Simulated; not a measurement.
# The cost of calculations on GaAlSiH5OF

GaAlSiH5OF has 10 atoms, and is taken here as neutral and with spin multiplicity 1. A run at the CCSD(T)/def2-TZVPP level (264 basis functions) finished in 4.3 min, on 4 threads of an Arm Neoverse V2. Every run below took under five minutes.

Neighbour distances include: Ga–Si 2.40 Å, Ga–F 1.75 Å, Ga–O 1.93 Å, Al–Si 2.53 Å. Single points, run with an electronic-structure code. Each run used 4 threads of an Arm Neoverse V2.

| Method | Basis | Energy (hartree) | Correlation energy (hartree) | HOMO–LUMO gap (eV) | Dipole (D) | Wall time | Notes |
| --- | --- | --- | --- | --- | --- | --- | --- |
| LDA | def2-TZVPP (264 functions) | −2628.61197 | – | 3.60 | – | 1.6 s |  |
| revPBE-D4 | def2-TZVPP (264 functions) | −2634.75677 | – | 3.74 | – | 2.7 s |  |
| B97M-V | def2-TZVPP (264 functions) | −2634.49715 | – | 3.93 | – | 12 s |  |
| r²SCAN-D4 | def2-TZVPP (264 functions) | −2634.91330 | – | 4.03 | 1.05 | 7.0 s | also forces |
| HSE06-D4 | def2-TZVPP (264 functions) | −2634.36938 | – | 4.66 | – | 4.8 s |  |
| PBE0-D4 | def2-TZVPP (264 functions) | −2634.39067 | – | 5.42 | – | 4.4 s |  |
| r²SCANh-D4 | def2-TZVPP (264 functions) | −2634.88802 | – | 4.67 | – | 8.0 s |  |
| PBE-QIDH | def2-TZVPP (264 functions) | −2633.85114 | – | – | – | 8.0 s | 21 frozen orbitals |
| MP2 | def2-QZVPP (493 functions) | −2632.80917 | −1.23249 | – | – | 30 s | 21 frozen orbitals |
| RPA@PBE | def2-TZVPP (264 functions) | −2632.92068 | −1.49960 | – | – | 7.0 s | 21 frozen orbitals |
| CCSD(T) | def2-TZVPP (264 functions) | −2632.50325 | −0.99100 | – | – | 4.3 min | 21 frozen orbitals |

At the same numerical settings on the same kind of machine, PBE-QIDH/def2-TZVPP took about 5.0 times as long as LDA/def2-TZVPP, RPA@PBE/def2-TZVPP about 4.4 times and CCSD(T)/def2-TZVPP about 160 times. No ratio to LDA/def2-TZVPP is drawn for r²SCAN-D4/def2-TZVPP or MP2/def2-QZVPP, since the runs differ in settings.

The CCSD(T)/def2-TZVPP run was launched with `dft run in.yaml --threads 4 --pin off --events-out ev --progress --plain --max-ram 10444MiB`.

Times are wall-clock times, each measured once on a host shared with other jobs, which makes it rough. The program was a development build of December 2026, and later builds may differ in speed. Unless noted, its times include a search for a lower state from other starts. Results belong to these settings; their convergence is not shown here.
